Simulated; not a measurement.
How long does PBE0 take for Li9Cl9?

Li9Cl9 has 18 atoms, and is taken here with a charge of −1 and with spin multiplicity 2. A run at the PBE0-D4/def2-TZVP level (459 basis functions) needed 91 s, on 4 threads of an Arm Neoverse V1, building on an earlier run. Every run below took under five minutes.

Neighbour distances: Li–Cl 2.28 to 2.56 Å, Li–Li 3.01 Å. Single points, computed with an electronic-structure code. Settings: def2-TZVP (459 functions); unrestricted; no search from other starts; started from an earlier run. Each one ran with 4 threads of an Arm Neoverse V1.

Method   Energy (hartree)  Wall time
PBE-D4   −4208.93396       39 s
PBE0-D4  −4209.31254       91 s

No ratio is drawn from the two times, because of a start from an earlier run. The highest filled level lies above zero in at least one run, where the extra charge is then held only by the finite basis.

The PBE0-D4 run was launched with:
    dft run in.yaml --threads 4 --pin off --events-out ev --progress --plain --max-ram 9574MiB

Each time is the wall time of a single run on a shared host, where other jobs can slow it. The program was a development build of December 2026, and later builds may differ in speed. Results belong to these settings; their convergence is not shown here.
